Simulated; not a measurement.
# What r²SCAN and CCSD(T) cost for C4H10Si2

C4H10Si2 (SMILES [SiH3]C=CC=C[SiH3]) has 16 atoms, and is taken here as neutral and with spin multiplicity 1. A run at the CCSD(T)/def2-SVP level (142 basis functions) finished in 12 s, on 2 threads of an Intel Xeon 6975P-C (Granite Rapids). Every run below took under a minute.

Neighbour distances: Si–C 1.88 Å, C–C 1.35 to 1.46 Å, Si–H 1.49 Å, C–H 1.10 Å. Single points, computed with an electronic-structure code. Each run used 2 threads of an Intel Xeon 6975P-C (Granite Rapids).
- MP2 (def2-TZVPP, 348 functions; 14 frozen orbitals): 9.9 s; energy −736.08906 hartree, correlation energy −0.89808 hartree
- CCSD(T) (def2-SVP, 142 functions; 14 frozen orbitals): 12 s; energy −735.65992 hartree, correlation energy −0.84448 hartree

No ratio is drawn from the two times, since the runs differ in settings.

Another geometry was used too. Neighbour distances: Si–C 1.87 to 1.88 Å, C–C 1.34 to 1.44 Å, Si–H 1.46 to 1.47 Å, C–H 1.08 to 1.09 Å. Single point, run with an electronic-structure code. Settings: def2-SVP (142 functions); no search from other starts. r²SCAN-D4 took 1.4 s on 2 threads of an Intel Xeon 6975P-C (Granite Rapids). Result: energy −736.92384 hartree, HOMO–LUMO gap 3.99 eV.

The CCSD(T)/def2-SVP run was launched with `dft run input.yaml --threads 2 --pin off --max-ram 5220MiB --events-out events.jsonl --progress --plain --runs-dir runs`.

Times are wall-clock times, each measured once on a host shared with other jobs, which makes it rough. The times of the program are those of a development build of December 2026. Unless noted, its times include a search for a lower state from other starts. Results belong to these settings; their convergence is not shown here.
